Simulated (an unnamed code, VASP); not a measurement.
# How long does r²SCAN take for NbSi31?

The system is a supercell of composition NbSi31 with a charge of +1 per cell. A run at the r²SCAN level (32 atoms, 3×3×3 k mesh) took 13 min in VASP, with 1 MPI rank on an Intel Xeon.

Starting cell: 32 atoms, edges of 9.474 Å, angles of 109.5°, 20.46 Å³ per atom. Relaxation of the atoms, run with the unnamed code. Further output: fields on a grid. Settings: plane waves to 420 eV with PAW; a 2×2×2 shifted k mesh; no spin polarisation; PBE. Result: gap 0.65 eV.

Another structure of this composition: 32 atoms, edges of 7.679 Å, angles of 60°, 10.01 Å³ per atom. Single point with forces, stress and field gradients, run with VASP 6.6.1. Settings: plane waves to 440 eV with PAW (Nb_sv, Si); a 3×3×3 k mesh; no spin polarisation. r²SCAN took 13 min with 1 MPI rank on an Intel Xeon. Result: no gap, largest force 0.097 eV/Å.

The time of r²SCAN includes a first step with PBE, which took 4.0 min.

Each step of the r²SCAN run was launched with `mpirun -np 1 vasp_std > vasp.out`.

Times are wall-clock times, each measured once on a host shared with other jobs, which makes it rough. The unnamed code was a development build of December 2026. Gaps lie between the cell's highest filled and lowest empty level on the k mesh. The results hold for the settings shown, and need not be converged.
